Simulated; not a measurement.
# How long does r²SCAN take for Li2NiO2?

The system is a periodic cell of composition Li2NiO2. A run at the r²SCAN+U level (5 atoms, 7×7×6 k mesh) needed 25 s, on 4 threads of an Arm Neoverse V2. Every run below took under a minute.

Cell: 5 atoms, edges of 5.142, 5.142 and 3.749 Å, angles of 111.2°, 111.2° and 31.9°, 9.70 Å³ per atom. Single points with forces, stress and populations, computed with an electronic-structure code. Settings: a 7×7×6 k mesh; spin-polarised.

| Method | Basis | Gap (eV) | Pressure (GPa) | Largest force (eV/Å) | Wall time | Hardware | Notes |
| --- | --- | --- | --- | --- | --- | --- | --- |
| PBEsol | PAW, 420 eV | 0.37 | −7.6 | 0.694 | 3.2 s | 4 threads, Arm Neoverse V1 | total moment held |
| r²SCAN+U | PAW, 500 eV | 1.49 | −6.8 | 0.525 | 25 s | 4 threads, Arm Neoverse V2 | U = 1 eV on Ni |

No ratio is drawn from the two times, since the runs differ in hardware and settings. The forces show that the atoms are well away from equilibrium.

The r²SCAN+U run was launched with `dft run input.yaml --threads 4 --pin off --max-ram 6144MiB --backend cpu --events-out ev --progress --plain --runs-dir out`.

Each time is the wall time of a single run on a host shared with other jobs, which makes it rough. The program was a development build of December 2026, and later builds may differ in speed. Gaps are read on the k mesh, which can miss the band edges. Some runs may not have reached the lowest state. The results hold for the settings shown, and need not be converged.
